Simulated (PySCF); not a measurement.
How long does B3LYP take for C7H5NO5?

C7H5NO5 (SMILES O=C(O)c1ccc(C(=O)O)[n+]([O-])c1) has 18 atoms, and is taken here as neutral and with spin multiplicity 1. An NMR calculation at the B3LYP/pcSseg-1 level (246 basis functions) finished in 75 s in PySCF, on 1 thread of an AMD EPYC 9R14 (Zen 4). Every run below took under five minutes.

Neighbour distances include: N–O 1.24 Å, C–O 1.20 to 1.33 Å, C–N 1.36 to 1.37 Å, C–C 1.38 to 1.49 Å. NMR calculations, computed with PySCF 2.14.0 (with in-house routines). Settings: pcSseg-1 (246 functions); density fitting. Each one ran with 1 thread of an AMD EPYC 9R14 (Zen 4).

Method  Mean C shielding (ppm)  Mean H shielding (ppm)  HOMO–LUMO gap (eV)  Wall time  Notes
PBE     38.1                    24.05                   2.51                1.9 min
B3LYP   33.3                    24.09                   3.88                75 s
PBE0    39.2                    23.86                   4.25                97 s       also fields on a grid

No ratio to PBE is drawn for B3LYP or PBE0, because of different settings or possibly different loads on the hosts. A busy host probably lengthened the runs of PBE, B3LYP and PBE0.

Times are wall-clock times, each measured once on a host shared with other jobs, which makes it rough. The results hold for the settings shown, and need not be converged.
